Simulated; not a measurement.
# How long does CCSD(T) take for Ba3O3?

Ba3O3 has 6 atoms, and is taken here with a charge of +1 and with spin multiplicity 2. A run at the CCSD(T)/def2-SVP level (132 basis functions) needed 3.0 min, on 4 threads of an Arm Neoverse V1, building on an earlier run. Every run below took under five minutes.

Neighbour distances: Ba–Ba 3.61 to 3.75 Å, Ba–O 2.40 to 2.70 Å, O–O 1.47 Å. Single points, computed with an electronic-structure code. Settings: unrestricted; no search from other starts; core potential; started from an earlier run. Hardware for each run: 4 threads of an Arm Neoverse V1.

| Method | Basis | Energy (hartree) | Correlation energy (hartree) | Wall time | Notes |
| --- | --- | --- | --- | --- | --- |
| PBE-D4 | def2-TZVP (213 functions) | −302.08288 | – | 7.0 s | also forces |
| B97M-V | def2-TZVP (213 functions) | −302.18654 | – | 26 s |  |
| r²SCAN-D4 | def2-TZVP (213 functions) | −302.16912 | – | 13 s |  |
| CAM-B3LYP-D4 | def2-TZVP (213 functions) | −302.05361 | – | 11 s |  |
| HSE06-D4 | def2-TZVP (213 functions) | −301.97634 | – | 9.0 s |  |
| PBE0-D4 | def2-TZVP (213 functions) | −301.98915 | – | 9.0 s |  |
| MP2 | def2-TZVP (213 functions) | −301.23832 | −1.25179 | 6.0 s | 3 frozen orbitals |
| CCSD(T) | def2-SVP (132 functions) | −300.63086 | −0.99388 | 3.0 min | 3 frozen orbitals |

No ratio to PBE-D4/def2-TZVP is drawn for the higher levels, since the runs differ in settings.

The CCSD(T)/def2-SVP run was launched with `dft run in.yaml --threads 4 --pin off --events-out ev --progress --plain --max-ram 4787MiB`.

Times are wall-clock times, each measured once on a shared host, where other jobs can slow it. The program was a development build of December 2026, and later builds may differ in speed. Results belong to these settings; their convergence is not shown here.
